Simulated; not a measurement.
# Timings for Mg3N2: PBE, RPA@PBE and more

Mg3N2 has 5 atoms, and is taken here with a charge of +1 and with spin multiplicity 2. A run at the RPA@PBE/def2-TZVP level (158 basis functions) took 5.5 s, on 4 threads of an Arm Neoverse V2, building on an earlier run. Every run below took under a minute.

Neighbour distances: Mg–Mg 2.94 Å, Mg–N 2.25 to 2.40 Å, N–N 1.21 Å. Single points, run with an electronic-structure code. Settings: unrestricted; no search from other starts. Each run used 4 threads of an Arm Neoverse V2.

| Method | Basis | Energy (hartree) | Correlation energy (hartree) | Wall time | Notes |
| --- | --- | --- | --- | --- | --- |
| PBE-D4 | def2-TZVP (158 functions) | −709.05687 | – | 3.2 s | started from an earlier run |
| revPBE-D4 | def2-TZVP (158 functions) | −709.39397 | – | 3.4 s | started from an earlier run |
| r²SCAN-D4 | def2-TZVP (158 functions) | −709.39229 | – | 7.0 s | started from an earlier run |
| HF | 6-31G (57 functions) | −707.42096 | – | 0.55 s |  |
| HSE06-D4 | def2-TZVP (158 functions) | −709.07170 | – | 4.4 s | started from an earlier run |
| PBE0-D4 | def2-TZVP (158 functions) | −709.09243 | – | 4.4 s | started from an earlier run |
| ωB97M-V | def2-TZVP (158 functions) | −709.46390 | – | 30 s | started from an earlier run |
| MP2 | def2-TZVP (158 functions) | −708.47472 | −0.91298 | 2.8 s | 5 frozen orbitals; started from an earlier run |
| RPA@PBE | def2-TZVP (158 functions) | −708.96078 | −1.47748 | 5.5 s | 5 frozen orbitals; started from an earlier run |

No ratio to PBE-D4/def2-TZVP is drawn for the higher levels, because of a start from an earlier run. ⟨S²⟩ of the unrestricted determinant reaches 1.91, against 0.75 for a pure spin state.

The RPA@PBE/def2-TZVP run was launched with `dft run in.yaml --threads 4 --pin off --events-out ev --progress --plain --max-ram 3916MiB`.

Each time is the wall time of a single run on a shared host, where other jobs can slow it. The times of the program are those of a development build of December 2026. Results belong to these settings; their convergence is not shown here.
